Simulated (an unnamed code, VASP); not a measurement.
# What HSE06 cost for Ti25O47

The system is a supercell of composition Ti25O47 with a charge of +2 per cell. A run at the HSE06 level (72 atoms, 1×1×1 shifted k mesh) finished in 18 s in the unnamed code, on one NVIDIA GB200 GPU and 8 threads of an Arm Neoverse V2.

Cell: 72 atoms, edges of 9.183, 9.183 and 8.817 Å, angles of 90°, 10.33 Å³ per atom. Single point with forces, populations and analysis of states, run with the unnamed code. Settings: plane waves to 420 eV with PAW; a 1×1×1 shifted k mesh; no spin polarisation; symmetry off. HSE06 took 18 s on one NVIDIA GB200 GPU and 8 threads of an Arm Neoverse V2. Result: gap 0.71 eV, largest force 1.048 eV/Å.

The forces show that the atoms are well away from equilibrium.

The cell is the same as above. Single point with forces and stress, run with VASP 6.6.1. Settings: plane waves to 520 eV with PAW (O, Ti_sv); a 1×1×1 shifted k mesh; no spin polarisation; symmetry off. Result: largest force 0.312 eV/Å.

A busy host probably lengthened the run of PBEsol.

The HSE06 run was launched with `dft run in.yaml --threads 8 --pin off --max-ram 118750MiB --runs-dir r --events-out ev --progress --plain --backend cuda --devices 0, --max-vram 170GiB`.

Times are wall-clock times, each measured once on a host shared with other jobs, which makes it rough. Other jobs may have used the GPU too. The unnamed code was a development build of December 2026, and later builds may differ in speed. Gaps lie between the cell's highest filled and lowest empty level on the k mesh. The 1×1×1 mesh is coarse, and a denser one would cost more. Results belong to these settings; their convergence is not shown here.
